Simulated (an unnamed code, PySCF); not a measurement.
# Timings for C4H5F: CCSD(T) and more

C4H5F (SMILES C=CC=CF) has 10 atoms, and is taken here as neutral and with spin multiplicity 1. A run at the CCSD(T)/def2-QZVPP level (435 basis functions) finished in 23 s in the unnamed code, on one NVIDIA H100 GPU and 2 threads of an AMD EPYC 7R13 (Zen 3).

Neighbour distances: C–F 1.33 Å, C–C 1.33 to 1.45 Å, C–H 1.08 to 1.09 Å. Single points, run with the unnamed code.

| Method | Basis | Energy (hartree) | Correlation energy (hartree) | HOMO–LUMO gap (eV) | Dipole (D) | Wall time | Hardware | Notes |
| --- | --- | --- | --- | --- | --- | --- | --- | --- |
| LDA | def2-TZVPP (225 functions) | −253.24089 | – | 3.95 | – | 1.1 s | 2 threads, AMD EPYC 7R13 (Zen 3) |  |
| BLYP-D4 | def2-TZVPP (225 functions) | −255.27054 | – | 3.97 | – | 1.9 s | 2 threads, AMD EPYC 7R13 (Zen 3) |  |
| B97M-V | def2-TZVPP (225 functions) | −255.30066 | – | 4.41 | – | 7.0 s | 2 threads, AMD EPYC 7R13 (Zen 3) |  |
| r²SCAN-D4 | def2-TZVPP (225 functions) | −255.19463 | – | 4.32 | 1.03 | 3.9 s | 2 threads, AMD EPYC 7R13 (Zen 3) | also forces |
| HSE06-D4 | def2-TZVPP (225 functions) | −255.03356 | – | 5.20 | – | 2.7 s | 2 threads, AMD EPYC 7R13 (Zen 3) |  |
| PBE0-D4 | def2-TZVPP (225 functions) | −255.04693 | – | 5.97 | – | 2.2 s | 2 threads, AMD EPYC 7R13 (Zen 3) |  |
| ωB97X-V | def2-TZVPP (225 functions) | −255.24668 | – | 10.33 | – | 6.0 s | 2 threads, AMD EPYC 7R13 (Zen 3) |  |
| PBE-QIDH | def2-TZVPP (225 functions) | −255.00063 | – | – | – | 6.0 s | 2 threads, AMD EPYC 7R13 (Zen 3) | 5 frozen orbitals |
| RPA@PBE | def2-TZVPP (225 functions) | −255.24391 | −1.42084 | – | – | 5.5 s | 2 threads, AMD EPYC 7R13 (Zen 3) | 5 frozen orbitals |
| CCSD(T) | def2-TZVPP (225 functions) | −254.83319 | −0.95683 | – | – | 4.7 s | 1 × NVIDIA H100 + 2 threads, AMD EPYC 7R13 (Zen 3) | 5 frozen orbitals |
| CCSD(T) | def2-QZVPP (435 functions) | −254.90385 | −1.01619 | – | – | 23 s | 1 × NVIDIA H100 + 2 threads, AMD EPYC 7R13 (Zen 3) | 5 frozen orbitals |

At the same numerical settings on the same kind of machine, PBE0-D4/def2-TZVPP took about 2.0 times as long as LDA/def2-TZVPP, PBE-QIDH/def2-TZVPP about 5.4 times and RPA@PBE/def2-TZVPP about 5.0 times. No ratio to LDA/def2-TZVPP is drawn for r²SCAN-D4/def2-TZVPP, CCSD(T)/def2-TZVPP or CCSD(T)/def2-QZVPP, since the runs differ in hardware or settings.

Another geometry was used too. Neighbour distances: C–F 1.34 Å, C–C 1.33 to 1.45 Å, C–H 1.08 Å. Single points with forces, run with PySCF 2.14.0. Each one ran with 1 thread of an Intel Xeon at 2.5 GHz (Skylake/Cascade Lake).

| Method | Basis | Energy (hartree) | HOMO–LUMO gap (eV) | Dipole (D) |
| --- | --- | --- | --- | --- |
| PBE | 6-31+G* (100 functions) | −254.92784 | 3.95 | 1.25 |
| TPSS | pcseg-1 (95 functions) | −255.21534 | 4.15 | 1.23 |
| HF | def2-SVP (95 functions) | −253.57821 | 12.12 | 1.60 |
| PBE0 | def2-SVP (95 functions) | −254.74953 | 6.00 | 1.23 |

The CCSD(T)/def2-QZVPP run was launched with `dft run in.yaml --threads 2 --pin off --events-out ev --progress --plain --max-ram 22528MiB --backend cuda --devices 0, --max-vram 18GiB`.

Each time is the wall time of a single run on a shared host, where other jobs can slow it. Other jobs may have used the GPU too. The times of the unnamed code are those of a development build of December 2026. Unless noted, its times include a search for a lower state from other starts. The results hold for the settings shown, and need not be converged.
